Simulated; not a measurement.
# What r²SCAN and CCSD(T) cost for CH7AlBeSi

CH7AlBeSi (SMILES [BeH][CH]([AlH2])[SiH3]) has 11 atoms, and is taken here as neutral and with spin multiplicity 1. A run at the CCSD(T)/def2-SVP level (94 basis functions) needed 3.3 s, on 2 threads of an Arm Neoverse V1. Every run below took under ten seconds.

Neighbour distances include: Si–C 1.88 Å, Al–C 1.94 Å, Be–C 1.66 Å, Si–H 1.50 Å. Single points, computed with an electronic-structure code. Each run used 2 threads of an Arm Neoverse V1.
- PBE0 (def2-TZVPD, 208 functions; also forces): 6.9 s; energy −588.67346 hartree, HOMO–LUMO gap 6.28 eV, dipole 0.93 D
- MP2 (def2-TZVPP, 232 functions; 11 frozen orbitals): 3.9 s; energy −587.91613 hartree, correlation energy −0.46065 hartree
- CCSD(T) (def2-SVP, 94 functions; 11 frozen orbitals): 3.3 s; energy −587.62099 hartree, correlation energy −0.41297 hartree

No ratio to PBE0/def2-TZVPD is drawn for MP2/def2-TZVPP or CCSD(T)/def2-SVP, since the runs differ in settings.

Another geometry was used too. Neighbour distances include: Si–C 1.91 Å, Al–C 1.97 Å, Be–C 1.69 Å, Si–H 1.47 to 1.48 Å. Single point, run with an electronic-structure code. Settings: def2-SVP (94 functions); no search from other starts. r²SCAN-D4 took 1.8 s on 2 threads of an Arm Neoverse V1. Result: energy −588.64575 hartree.

The CCSD(T)/def2-SVP run was launched with `dft run input.yaml --threads 2 --pin off --max-ram 4350MiB --events-out events.jsonl --progress --plain --runs-dir runs`.

Each time is the wall time of a single run on a host shared with other jobs, which makes it rough. The times of the program are those of a development build of December 2026. Unless noted, its times include a search for a lower state from other starts. The results hold for the settings shown, and need not be converged.
